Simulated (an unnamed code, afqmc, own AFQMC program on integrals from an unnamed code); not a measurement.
# The cost of calculations on BGeH6

BGeH6 has 8 atoms, and is taken here as neutral and with spin multiplicity 2. A run at the CCSD(T)/def2-QZVPP level (326 basis functions) took 20 s in the unnamed code, on one NVIDIA H100 GPU and 1 thread of an AMD EPYC 7R13 (Zen 3).

Neighbour distances: Ge–H 1.54 to 1.88 Å, B–H 1.19 Å. The geometry need not be a minimum. Single points, run with the unnamed code.

| Method | Basis | Energy (hartree) | Correlation energy (hartree) | Wall time | Hardware | Notes |
| --- | --- | --- | --- | --- | --- | --- |
| LDA | cc-pVDZ (71 functions) | −2101.75381 | – | 4.3 s | 1 thread, AMD EPYC 7R13 (Zen 3) | unrestricted |
| PBE | cc-pVDZ (71 functions) | −2104.90493 | – | 9.0 s | 1 thread, AMD EPYC 7R13 (Zen 3) | unrestricted |
| r²SCAN | cc-pVDZ (71 functions) | −2105.25106 | – | 11 s | 1 thread, AMD EPYC 7R13 (Zen 3) | unrestricted |
| HF | cc-pVDZ (71 functions) | −2103.38074 | – | 2.9 s | 1 thread, AMD EPYC 7R13 (Zen 3) | unrestricted |
| B3LYP | cc-pVDZ (71 functions) | −2105.34680 | – | 6.0 s | 1 thread, AMD EPYC 7R13 (Zen 3) | unrestricted |
| PBE0 | cc-pVDZ (71 functions) | −2104.97844 | – | 5.5 s | 1 thread, AMD EPYC 7R13 (Zen 3) | unrestricted |
| ωB97M-V | cc-pVDZ (71 functions) | −2105.12306 | – | 8.5 s | 1 thread, AMD EPYC 7R13 (Zen 3) | unrestricted |
| B2PLYP | cc-pVDZ (71 functions) | −2104.81889 | – | 3.2 s | 1 thread, AMD EPYC 7R13 (Zen 3) | 15 frozen orbitals; unrestricted |
| RPA@PBE | cc-pVDZ (71 functions) | −2103.76870 | −0.42008 | 11 s | 1 thread, AMD EPYC 7R13 (Zen 3) | 15 frozen orbitals; unrestricted |
| SC-NEVPT2(3,3) | cc-pVDZ (71 functions) | −2103.57418 | – | 6.5 s | 1 thread, AMD EPYC 7R13 (Zen 3) | frozen core; restricted open-shell |
| CCSD(T) | cc-pVDZ (71 functions) | −2103.62759 | −0.24685 | 7.0 s | 1 thread, AMD EPYC 7R13 (Zen 3) | 15 frozen orbitals; unrestricted |
| CCSD(T) | def2-QZVPP (326 functions) | −2103.77322 | −0.30399 | 20 s | 1 × NVIDIA H100 + 1 thread, AMD EPYC 7R13 (Zen 3) | 15 frozen orbitals; unrestricted |
| CCSDT(Q) | cc-pVDZ (71 functions) | −2103.62878 | −0.24803 | 6.0 s | 1 × NVIDIA H100 + 2 threads, AMD EPYC 7R13 (Zen 3) | 15 frozen orbitals; unrestricted |

No ratio to PBE/cc-pVDZ is drawn for the higher levels, because of different hardware or settings or searches for a lower state. CCSDT(Q)/cc-pVDZ lies 1.19 millihartree below CCSD(T)/cc-pVDZ. A busy host probably lengthened the run of HF/cc-pVDZ.

The geometry is the same as above. Single point, computed with afqmc (an in-house AFQMC program). Settings: cc-pVDZ (71 functions); unrestricted; 13 correlated electrons; integrals made beforehand. AFQMC/CISD (phaseless, with the CISD trial state; statistical error 0.10 millihartree) result: energy −2103.62855 hartree.

The CCSD(T)/def2-QZVPP run was launched with `dft run in.yaml --threads 1 --pin off --events-out ev --progress --plain --max-ram 16896MiB --backend cuda --devices 0, --max-vram 18GiB`.

Each time is the wall time of a single run on a host shared with other jobs, which makes it rough. Other jobs may have used the GPU too. The unnamed code was a development build of December 2026, and later builds may differ in speed. Unless noted, its times include a search for a lower state from other starts. Results belong to these settings; their convergence is not shown here.
